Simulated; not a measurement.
# How long does r²SCAN take for MgAlNH3OF?

MgAlNH3OF has 8 atoms, and is taken here as neutral and with spin multiplicity 1. A run at the r²SCAN-D4/def2-SVP level (93 basis functions) needed 4.5 s, on 1 thread of an Intel Xeon at 2.5 GHz (Skylake/Cascade Lake). Every run below took under ten seconds.

Neighbour distances include: Mg–Al 2.44 Å, Al–F 1.67 Å, Al–O 1.78 Å, Al–N 1.79 Å. Single points, computed with an electronic-structure code. Each one ran with 1 thread of an Intel Xeon at 2.5 GHz (Skylake/Cascade Lake).
- r²SCAN-D4 (def2-SVP, 93 functions; no search from other starts): 4.5 s; energy −673.79733 hartree
- HF (STO-3G, 36 functions): 0.65 s; energy −663.51885 hartree

No cost ratio is given, since the runs differ in settings.

The r²SCAN-D4/def2-SVP run was launched with `dft run input.yaml --threads 1 --pin off --max-ram 2610MiB --events-out events.jsonl --progress --plain --runs-dir runs`.

Times are wall-clock times, each measured once on a shared host, where other jobs can slow it. The program was a development build of December 2026, and later builds may differ in speed. Unless noted, its times include a search for a lower state from other starts. Results belong to these settings; their convergence is not shown here.
